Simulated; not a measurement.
# The cost of calculations on B14

B14 has 14 atoms, and is taken here as neutral and with spin multiplicity 5, which need not be its ground state. A run at the PBE-QIDH/def2-TZVP level (434 basis functions) needed 70 s, on 4 threads of an Arm Neoverse V1, building on an earlier run.

Neighbour distances: B–B 1.55 to 1.87 Å. Single points, computed with an electronic-structure code. Settings: def2-TZVP (434 functions); unrestricted; no search from other starts; started from an earlier run. Each one ran with 4 threads of an Arm Neoverse V1.

| Method | Energy (hartree) | Wall time | Notes |
| --- | --- | --- | --- |
| PBE-D4 | −347.17299 | 21 s |  |
| r²SCAN-D4 | −347.48175 | 41 s |  |
| HF | −345.20936 | 3.8 min |  |
| PBE0-D4 | −347.21112 | 55 s |  |
| PBE-QIDH | −347.09093 | 70 s | 14 frozen orbitals |

No ratio to PBE-D4 is drawn for r²SCAN-D4, PBE0-D4 or PBE-QIDH, because of a start from an earlier run. ⟨S²⟩ of the unrestricted determinant reaches 6.35, against 6.00 for a pure spin state.

The PBE-QIDH run was launched with `dft run in.yaml --threads 4 --pin off --events-out ev --progress --plain --max-ram 6963MiB`.

Each time is the wall time of a single run on a host shared with other jobs, which makes it rough. The program was a development build of December 2026, and later builds may differ in speed. Results belong to these settings; their convergence is not shown here.
